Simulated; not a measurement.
# Si47C48 at 3 levels of theory: results, times and hardware

The system is a supercell of composition Si47C48 with a charge of −1 per cell. A run at the HSE06 level (95 atoms, 1×1×1 shifted k mesh) finished in 36 s, on one NVIDIA H100 GPU and 4 threads of an AMD EPYC 7R13 (Zen 3), building on an earlier run. Every run below took under a minute.

Cell: 95 atoms, edges of 10.718, 10.718 and 10.129 Å, angles of 90°, 90° and 120°, 10.61 Å³ per atom. Single points with forces, computed with an electronic-structure code. Settings: a 1×1×1 shifted k mesh; spin-polarised; total moment held. Hardware for each run: one NVIDIA H100 GPU and 4 threads of an AMD EPYC 7R13 (Zen 3).

| Method | Basis | Gap (eV) | Largest force (eV/Å) | Net moment (μB) | Wall time | Notes |
| --- | --- | --- | --- | --- | --- | --- |
| PBE | PAW (an earlier set), 420 eV | 0.65 | 0.006 | 1.00 | 2.2 s | started from an earlier run |
| r²SCAN | PAW (an earlier set), 500 eV | 0.91 | 0.150 | 1.00 | 3.7 s |  |
| HSE06 | PAW (an earlier set), 420 eV | – | 0.248 | – | 36 s | started from an earlier run; also populations, field gradients and analysis of states |

No ratio to PBE is drawn for r²SCAN or HSE06, since the runs differ in settings. At one k point in this cell, the results of HSE06 may be off.

Times are wall-clock times, each measured once on a shared host, where other jobs can slow it. Other jobs may have used the GPU too. The times of the program are those of a development build of December 2026. With spin, its times can include a search for a lower state. Gaps lie between the cell's highest filled and lowest empty level on the k mesh. Results belong to these settings; their convergence is not shown here.
